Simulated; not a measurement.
# Timings for In26P27H: r²SCAN and HSE06

The system is a supercell of composition In26P27H. A run at the HSE06 level (54 atoms, 1×1×1 shifted k mesh) took 67 s, on one NVIDIA H100 GPU and 2 threads of an AMD EPYC 7R13 (Zen 3), building on an earlier run.

Cell: 54 atoms, edges of 12.532 Å, angles of 60°, 25.77 Å³ per atom. Single points with forces, computed with an electronic-structure code. Settings: no spin polarisation. Each one ran with one NVIDIA H100 GPU and 2 threads of an AMD EPYC 7R13 (Zen 3).
- r²SCAN (plane waves to 500 eV with PAW; 2×2×2 shifted mesh): 20 s; no gap, largest force 0.237 eV/Å
- HSE06 (plane waves to 420 eV with PAW; 1×1×1 shifted mesh; started from an earlier run; also populations and analysis of states): 67 s; largest force 0.385 eV/Å

No cost ratio is given, since the runs differ in settings. At one k point in this cell, the results of HSE06 may be off.

Times are wall-clock times, each measured once on a shared host, where other jobs can slow it. Other jobs may have used the GPU too. The times of the program are those of a development build of December 2026. The results hold for the settings shown, and need not be converged.
